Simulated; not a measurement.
# How long does CCSD(T) take for Si2N2H8O?

Si2N2H8O (SMILES N[SiH](N)O[SiH3]) has 13 atoms, and is taken here as neutral and with spin multiplicity 1. A run at the CCSD(T)/def2-TZVPP level (289 basis functions) needed 16 s, on one NVIDIA H100 GPU and 2 threads of an AMD EPYC 7R13 (Zen 3).

Neighbour distances: Si–O 1.63 to 1.64 Å, Si–N 1.70 to 1.71 Å, Si–H 1.48 to 1.49 Å, N–H 1.01 Å. Single points, computed with an electronic-structure code. Each run used one NVIDIA H100 GPU and 2 threads of an AMD EPYC 7R13 (Zen 3).

| Method | Basis | Energy (hartree) | Correlation energy (hartree) | HOMO–LUMO gap (eV) | Dipole (D) | Wall time | Notes |
| --- | --- | --- | --- | --- | --- | --- | --- |
| PBE-D4 | def2-TZVPP (289 functions) | −768.26933 | – | 5.66 | 1.43 | 8.6 s | also forces |
| r²SCAN-D4 | def2-TZVPP (289 functions) | −768.64260 | – | 6.44 | 1.41 | 13 s | also forces |
| B3LYP-D4 | def2-TZVPP (289 functions) | −768.85878 | – | 7.45 | 1.36 | 13 s | also forces |
| PBE0-D4 | def2-TZVPP (289 functions) | −768.34052 | – | 7.95 | – | 15 s |  |
| ωB97X-V | def2-TZVPP (289 functions) | −768.64070 | – | 12.38 | – | 14 s |  |
| B2PLYP | def2-TZVPP (289 functions) | −768.41707 | – | – | – | 14 s | 13 frozen orbitals |
| MP2 | def2-QZVPP (551 functions) | −767.58025 | −0.98072 | – | – | 16 s | 13 frozen orbitals |
| CCSD(T) | def2-TZVPP (289 functions) | −767.56155 | −0.99103 | – | – | 16 s | 13 frozen orbitals |

No ratio to PBE-D4/def2-TZVPP is drawn for the higher levels, because of different settings or a GPU on a shared host. A busy host probably lengthened these runs.

The CCSD(T)/def2-TZVPP run was launched with `dft run in.yaml --threads 2 --pin off --events-out ev --progress --plain --max-ram 32768MiB --backend cuda --devices 0, --max-vram 18GiB`.

Each time is the wall time of a single run on a shared host, where other jobs can slow it. Other jobs may have used the GPU too. The times of the program are those of a development build of December 2026. Unless noted, its times include a search for a lower state from other starts. The results hold for the settings shown, and need not be converged.
